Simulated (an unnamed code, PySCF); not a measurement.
# The cost of calculations on InHSClF

InHSClF (SMILES [F][In]([SH])[Cl]) has 5 atoms, and is taken here as neutral and with spin multiplicity 1. A geometry optimisation at the B3LYP-D4/def2-SVP level (81 basis functions) took 42 s in the unnamed code, on 1 thread of an Intel Xeon 6975P-C (Granite Rapids).

Neighbour distances at the start: In–Cl 2.48 Å, In–S 2.05 Å, In–F 1.45 Å, S–H 1.40 Å. Geometry optimisation, run with the unnamed code. Settings: def2-SVP (81 functions); core potential. B3LYP-D4 took 42 s on 1 thread of an Intel Xeon 6975P-C (Granite Rapids). Result: energy −1148.82652 hartree, dipole 1.99 D.

Another geometry was used too. Neighbour distances: In–Cl 2.33 Å, In–S 2.39 Å, In–F 1.81 Å, S–H 1.34 Å. Single point, computed with PySCF 2.14.0. Settings: def2-SVP (81 functions); density fitting with def2-universal-jkfit; core potential; LDA. Result: energy −1144.89231 hartree, HOMO–LUMO gap 3.48 eV, dipole 1.88 D.

The B3LYP-D4 run was launched with `dft run input.yaml --threads 1 --pin off --max-ram 2048MiB --backend cpu --events-out ev --progress --plain --runs-dir out`.

Each time is the wall time of a single run on a host shared with other jobs, which makes it rough. The unnamed code was a development build of December 2026, and later builds may differ in speed. Unless noted, its times include a search for a lower state from other starts. Results belong to these settings; their convergence is not shown here.
